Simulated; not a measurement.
C3H3BrO: results and run times by method

C3H3BrO (SMILES O=C=CCBr) has 8 atoms, and is taken here as neutral and with spin multiplicity 1. A run at the CCSD(T)/def2-TZVPP level (214 basis functions) took 31 s, on 4 threads of an AMD EPYC 9R45 (Zen 5). Every run below took under a minute.

Neighbour distances: C–Br 1.98 Å, C–O 1.15 Å, C–C 1.31 to 1.47 Å, C–H 1.08 to 1.09 Å. Single points, computed with an electronic-structure code. Each one ran with 4 threads of an AMD EPYC 9R45 (Zen 5).

Method     Basis                       Energy (hartree)  Correlation energy (hartree)  HOMO–LUMO gap (eV)  Dipole (D)  Wall time  Notes
LDA        def2-TZVPP (214 functions)  −2760.38449       –                             3.36                –           0.40 s
BLYP-D4    def2-TZVPP (214 functions)  −2765.53642       –                             3.40                –           0.65 s
B97M-V     def2-TZVPP (214 functions)  −2765.06759       –                             4.07                –           2.1 s
r²SCAN-D4  def2-TZVPP (214 functions)  −2765.43024       –                             3.90                2.01        1.2 s      also forces
HSE06-D4   def2-TZVPP (214 functions)  −2765.02879       –                             4.93                –           1.5 s
LC-ωPBE    def2-TZVPP (214 functions)  −2765.05806       –                             10.76               –           0.90 s
PBE0-D4    def2-TZVPP (214 functions)  −2765.03430       –                             5.71                –           0.85 s
B2PLYP     def2-TZVPP (214 functions)  −2765.01494       –                             –                   –           1.6 s      13 frozen orbitals
MP2        def2-QZVPP (407 functions)  −2764.07270       −1.34265                      –                   –           6.0 s      13 frozen orbitals
RPA@PBE    def2-TZVPP (214 functions)  −2764.12009       −1.50751                      –                   –           1.4 s      13 frozen orbitals
CCSD(T)    def2-TZVPP (214 functions)  −2763.70995       −1.03748                      –                   –           31 s       13 frozen orbitals

With matching settings and hardware, B2PLYP/def2-TZVPP took about 0.76 times as long as B97M-V/def2-TZVPP, RPA@PBE/def2-TZVPP about 0.69 times and CCSD(T)/def2-TZVPP about 15 times. A ratio under one can come from fewer iterations or a quieter host. No ratio to B97M-V/def2-TZVPP is drawn for LC-ωPBE/def2-TZVPP, PBE0-D4/def2-TZVPP or MP2/def2-QZVPP, because of different settings or a very short run.

The CCSD(T)/def2-TZVPP run was launched with:
    dft run in.yaml --threads 4 --pin off --events-out ev --progress --plain --max-ram 10444MiB

Each time is the wall time of a single run on a shared host, where other jobs can slow it. The times of the program are those of a development build of December 2026. Unless noted, its times include a search for a lower state from other starts. The results hold for the settings shown, and need not be converged.
